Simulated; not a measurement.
# The cost of calculations on C5H5ClF6OsP2

C5H5ClF6OsP2 has 20 atoms, and is taken here as neutral and with spin multiplicity 1. A run at the MP2/def2-SVP level (265 basis functions) finished in 20 s, on 6 threads of an Intel Xeon at 2.5 GHz, building on an earlier run. Every run below took under five minutes.

Neighbour distances include: Os–Cl 2.42 Å, Os–P 2.20 Å, Os–C 2.21 to 2.29 Å, P–F 1.60 to 1.61 Å. Single points, run with an electronic-structure code. Settings: no search from other starts; core potential; started from an earlier run. Each run used 6 threads of an Intel Xeon at 2.5 GHz.

| Method | Basis | Energy (hartree) | Correlation energy (hartree) | HOMO–LUMO gap (eV) | Dipole (D) | Wall time | Notes |
| --- | --- | --- | --- | --- | --- | --- | --- |
| PBE-D4 | def2-TZVP (522 functions) | −2025.74206 | – | 2.93 | – | 24 s |  |
| r²SCAN-D4 | def2-TZVP (522 functions) | −2026.59808 | – | 3.31 | 6.00 | 44 s | also forces |
| PBE0-D4 | def2-TZVP (522 functions) | −2025.77375 | – | 5.07 | – | 63 s |  |
| MP2 | def2-SVP (265 functions) | −2021.58406 | −2.63482 | – | – | 20 s | 26 frozen orbitals |

No ratio to PBE-D4/def2-TZVP is drawn for r²SCAN-D4/def2-TZVP, PBE0-D4/def2-TZVP or MP2/def2-SVP, because of different settings or a start from an earlier run.

The MP2/def2-SVP run was launched with `dft run in.yaml --threads 6 --pin off --events-out ev --progress --plain --max-ram 7833MiB`.

Each time is the wall time of a single run on a host shared with other jobs, which makes it rough. The times of the program are those of a development build of December 2026. The results hold for the settings shown, and need not be converged.
